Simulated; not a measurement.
# In2SbAs: results and run times by method

The system is a crystal of composition In2SbAs. A run at the r²SCAN level (16 atoms, 6×6×6 k mesh) finished in 90 s, on 4 threads of an Intel Xeon 6975P-C (Granite Rapids). Every run below took under five minutes.

Cell: 16 atoms, space group Ima2, edges of 8.918, 8.917 and 8.918 Å, angles of 60°, 31.35 Å³ per atom. Single points with forces, stress and bands on a path, computed with an electronic-structure code. Settings: a 6×6×6 k mesh; no spin polarisation. Each one ran with 4 threads of an Intel Xeon 6975P-C (Granite Rapids).
- PBEsol (plane waves to 420 eV with PAW; also fields on a grid): 60 s; no gap, pressure 0.0 GPa, largest force 0.002 eV/Å
- r²SCAN (plane waves to 500 eV with PAW): 90 s; no gap, pressure 0.7 GPa, largest force 0.010 eV/Å

No ratio is drawn from the two times, since the runs differ in settings.

The r²SCAN run was launched with `dft run input.yaml --threads 4 --pin off --max-ram 10240MiB --backend cpu --events-out ev --progress --plain --runs-dir out`.

Times are wall-clock times, each measured once on a host shared with other jobs, which makes it rough. The times of the program are those of a development build of December 2026. Results belong to these settings; their convergence is not shown here.
